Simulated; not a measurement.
# How long does PBE0 take for BHClF2?

BHClF2 has 5 atoms, and is taken here as neutral and with spin multiplicity 2. A geometry optimisation at the PBE0-D4/def2-SVP level (65 basis functions) took 21 s, on 1 thread of an Intel Xeon 6975P-C (Granite Rapids). Every run below took under a minute.

Neighbour distances at the start: B–F 1.31 to 1.32 Å, B–H 1.20 Å. No bond of normal length joins BHF2 and Cl, which come within 2.70 Å. Geometry optimisation, computed with an electronic-structure code. Settings: def2-SVP (65 functions); unrestricted. PBE0-D4 took 21 s on 1 thread of an Intel Xeon 6975P-C (Granite Rapids). Result: energy −684.68789 hartree, dipole 0.94 D.

Neighbour distances at the start: B–F 1.31 Å, B–H 1.19 Å. No bond of normal length joins BHF2 and Cl, which come within 2.58 Å. Geometry optimisation, run with an electronic-structure code. Settings: 6-31G* (66 functions); unrestricted. HF took 26 s on 1 thread of an Arm Neoverse V2. Result: energy −683.71046 hartree, dipole 1.01 D.

The PBE0-D4/def2-SVP run was launched with `dft run input.yaml --threads 1 --pin off --max-ram 2048MiB --backend cpu --events-out ev --progress --plain --runs-dir out`.

Times are wall-clock times, each measured once on a host shared with other jobs, which makes it rough. The program was a development build of December 2026, and later builds may differ in speed. Unless noted, its times include a search for a lower state from other starts. Results belong to these settings; their convergence is not shown here.
